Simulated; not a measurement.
What r²SCAN and PBE0 cost for AlN2H5S

AlN2H5S (SMILES [NH2][Al]([NH2])[SH]) has 9 atoms, and is taken here as neutral and with spin multiplicity 3, which need not be its ground state. A run at the PBE0/def2-TZVPD level (208 basis functions) took 26 s, on 2 threads of an Intel Xeon 6975P-C (Granite Rapids). Every run below took under a minute.

Neighbour distances: Al–S 2.20 Å, Al–N 1.77 Å, S–H 1.35 Å, N–H 1.01 Å. Single point, run with an electronic-structure code. Settings: def2-TZVPD (208 functions); unrestricted. PBE0 took 26 s on 2 threads of an Intel Xeon 6975P-C (Granite Rapids). Result: energy −752.76055 hartree.

Another geometry was used too. Neighbour distances: Al–S 2.20 Å, Al–N 1.77 to 1.78 Å, S–H 1.33 Å, N–H 1.01 Å. Single point, computed with an electronic-structure code. Settings: def2-SVP (89 functions); unrestricted; no search from other starts. r²SCAN-D4 took 2.4 s on 2 threads of an Intel Xeon 6975P-C (Granite Rapids). Result: energy −752.66225 hartree.

The PBE0/def2-TZVPD run was launched with:
    dft run input.yaml --threads 2 --pin off --max-ram 5220MiB --events-out events.jsonl --progress --plain --runs-dir runs

Times are wall-clock times, each measured once on a shared host, where other jobs can slow it. The times of the program are those of a development build of December 2026. Unless noted, its times include a search for a lower state from other starts. Results belong to these settings; their convergence is not shown here.
